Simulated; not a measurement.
# What r²SCAN and CCSD(T) cost for SnSiHCl

SnSiHCl (SMILES Cl[SiH]=[Sn]) has 4 atoms, and is taken here as neutral and with spin multiplicity 3, which need not be its ground state. A run at the CCSD(T)/def2-TZVPP level (148 basis functions) finished in 2.2 min, on 1 thread of an Intel Xeon at 2.5 GHz (Skylake/Cascade Lake). Every run below took under five minutes.

Neighbour distances: Sn–Si 2.45 Å, Si–Cl 2.06 Å, Si–H 1.48 Å. Single points, computed with an electronic-structure code. Settings: unrestricted. Each run used 1 thread of an Intel Xeon at 2.5 GHz (Skylake/Cascade Lake).
- r²SCAN-D4 (def2-SVP, 67 functions; no search from other starts; core potential): 7.9 s; energy −964.37927 hartree
- HF (STO-3G, 46 functions): 14 s; energy −6704.02654 hartree

No ratio is drawn from the two times, since the runs differ in settings. A busy host probably lengthened the run of HF/STO-3G.

Another geometry was used too. Neighbour distances: Sn–Si 2.54 Å, Si–Cl 2.08 Å, Si–H 1.50 Å. Single point, run with an electronic-structure code. Settings: def2-TZVPP (148 functions); unrestricted; core potential. CCSD(T) (14 frozen orbitals) took 2.2 min on 1 thread of an Intel Xeon at 2.5 GHz (Skylake/Cascade Lake). Result: energy −963.03359 hartree, correlation energy −0.62432 hartree.

The CCSD(T)/def2-TZVPP run was launched with `dft run input.yaml --threads 1 --pin off --max-ram 2610MiB --events-out events.jsonl --progress --plain --runs-dir runs`.

Each time is the wall time of a single run on a shared host, where other jobs can slow it. The program was a development build of December 2026, and later builds may differ in speed. Unless noted, its times include a search for a lower state from other starts. Results belong to these settings; their convergence is not shown here.
